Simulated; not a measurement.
# C4H8AlBCl2: results and run times by method

C4H8AlBCl2 (SMILES C=[C](B(Cl)Cl)[Al]([CH3])[CH3]) has 16 atoms, and is taken here as neutral and with spin multiplicity 1. A run at the CCSD(T)/def2-SVP level (164 basis functions) took 24 s, on 4 threads of an Intel Xeon Platinum 8488C (Sapphire Rapids). Every run below took under a minute.

Neighbour distances include: B–Cl 1.77 Å, Al–C 1.95 to 1.98 Å, C–C 1.36 Å, B–C 1.54 Å. Single points, run with an electronic-structure code. Each run used 4 threads of an Intel Xeon Platinum 8488C (Sapphire Rapids).
- MP2 (def2-TZVPP, 393 functions; 20 frozen orbitals): 11 s; energy −1343.14351 hartree, correlation energy −1.22405 hartree
- CCSD(T) (def2-SVP, 164 functions; 20 frozen orbitals): 24 s; energy −1342.40304 hartree, correlation energy −1.07488 hartree

No ratio is drawn from the two times, since the runs differ in settings.

Another geometry was used too. Neighbour distances include: B–Cl 1.72 Å, Al–C 1.99 to 2.03 Å, C–C 1.35 Å, B–C 1.55 Å. Single point, computed with an electronic-structure code. Settings: def2-SVP (164 functions); no search from other starts. r²SCAN-D4 took 1.6 s on 4 threads of an Intel Xeon Platinum 8488C (Sapphire Rapids). Result: energy −1344.31185 hartree.

The CCSD(T)/def2-SVP run was launched with `dft run input.yaml --threads 4 --pin off --max-ram 7830MiB --events-out events.jsonl --progress --plain --runs-dir runs`.

Times are wall-clock times, each measured once on a shared host, where other jobs can slow it. The times of the program are those of a development build of December 2026. Unless noted, its times include a search for a lower state from other starts. Results belong to these settings; their convergence is not shown here.
